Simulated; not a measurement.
# Timings for Al2NH3F: PBE0 and CCSD(T)

Al2NH3F has 7 atoms, and is taken here with a charge of +1 and with spin multiplicity 1. A run at the CCSD(T)/def2-TZVP level (154 basis functions) took 66 s, on 1 thread of an AMD EPYC (Zen 3). Every run below took under five minutes.

Neighbour distances: Al–F 1.82 to 1.92 Å, Al–N 1.75 Å, Al–H 1.56 Å, N–H 1.02 to 1.03 Å. Single points, run with an electronic-structure code. Each one ran with 1 thread of an AMD EPYC (Zen 3).

| Method | Basis | Energy (hartree) | Correlation energy (hartree) | HOMO–LUMO gap (eV) | Wall time | Notes |
| --- | --- | --- | --- | --- | --- | --- |
| PBE0 | def2-TZVPD (190 functions) | −640.81972 | – | 5.65 | 21 s | also forces |
| CCSD(T) | def2-TZVP (154 functions) | −640.07897 | −0.62104 | – | 66 s | 12 frozen orbitals |

No ratio is drawn from the two times, since the runs differ in settings.

The CCSD(T)/def2-TZVP run was launched with `dft run input.yaml --threads 1 --pin off --max-ram 2610MiB --events-out events.jsonl --progress --plain --runs-dir runs`.

Each time is the wall time of a single run on a shared host, where other jobs can slow it. The times of the program are those of a development build of December 2026. Unless noted, its times include a search for a lower state from other starts. The results hold for the settings shown, and need not be converged.
